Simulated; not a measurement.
# C2H6BeFSi: results and run times by method

C2H6BeFSi has 11 atoms, and is taken here as neutral and with spin multiplicity 2. A run at the r²SCAN-D4/def2-SVP level (99 basis functions) needed 3.3 s, on 2 threads of an Arm Neoverse V1. Every run below took under ten seconds.

Neighbour distances include: Si–F 1.60 Å, C–C 1.28 Å, Be–C 1.76 to 1.77 Å, Si–H 1.45 to 1.46 Å. No bond of normal length joins C2H3Be and SiH3F, which come within 2.94 Å. Single points, run with an electronic-structure code. Settings: unrestricted. Hardware for each run: 2 threads of an Arm Neoverse V1.

| Method | Basis | Energy (hartree) | Wall time | Notes |
| --- | --- | --- | --- | --- |
| r²SCAN-D4 | def2-SVP (99 functions) | −483.44633 | 3.3 s | no search from other starts |
| HF | STO-3G (35 functions) | −476.24806 | 0.30 s |  |

No ratio is drawn from the two times, since the runs differ in settings.

The r²SCAN-D4/def2-SVP run was launched with `dft run input.yaml --threads 2 --pin off --max-ram 4350MiB --events-out events.jsonl --progress --plain --runs-dir runs`.

Each time is the wall time of a single run on a shared host, where other jobs can slow it. The times of the program are those of a development build of December 2026. Unless noted, its times include a search for a lower state from other starts. Results belong to these settings; their convergence is not shown here.
